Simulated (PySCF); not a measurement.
# How long does PBE0 take for C5H9NOSi?

C5H9NOSi (SMILES N#CC1COCC[SiH2]1) has 17 atoms, and is taken here as neutral and with spin multiplicity 1. A TDDFT calculation at the PBE0/def2-SVPD level (239 basis functions) finished in 51 s in PySCF, on 1 thread of an Arm Neoverse V1. Every run below took under a minute.

Neighbour distances include: Si–C 1.90 to 1.92 Å, C–O 1.40 to 1.41 Å, C–N 1.15 Å, C–C 1.43 to 1.54 Å. TDDFT calculations with polarisability, run with PySCF 2.14.0 (with in-house routines). Settings: density fitting. Hardware for each run: 1 thread of an Arm Neoverse V1.

| Method | Basis | Lowest singlet excitation (eV) | HOMO–LUMO gap (eV) | Wall time | Notes |
| --- | --- | --- | --- | --- | --- |
| LDA | IGLO-II (243 functions) | 5.89 | 5.82 | 34 s | 1 singlet and 2 triplets |
| KT2 | def2-SVPD (239 functions) | 5.93 | 5.85 | 26 s | 6 singlets; Tamm–Dancoff; continuum solvent, tetrahydrofuran |
| PBE0 | def2-SVPD (239 functions) | 7.03 | 8.17 | 51 s | 6 singlets and 2 triplets |

No ratio to LDA/IGLO-II is drawn for PBE0/def2-SVPD, since the runs differ in settings.

Times are wall-clock times, each measured once on a host shared with other jobs, which makes it rough. The results hold for the settings shown, and need not be converged.
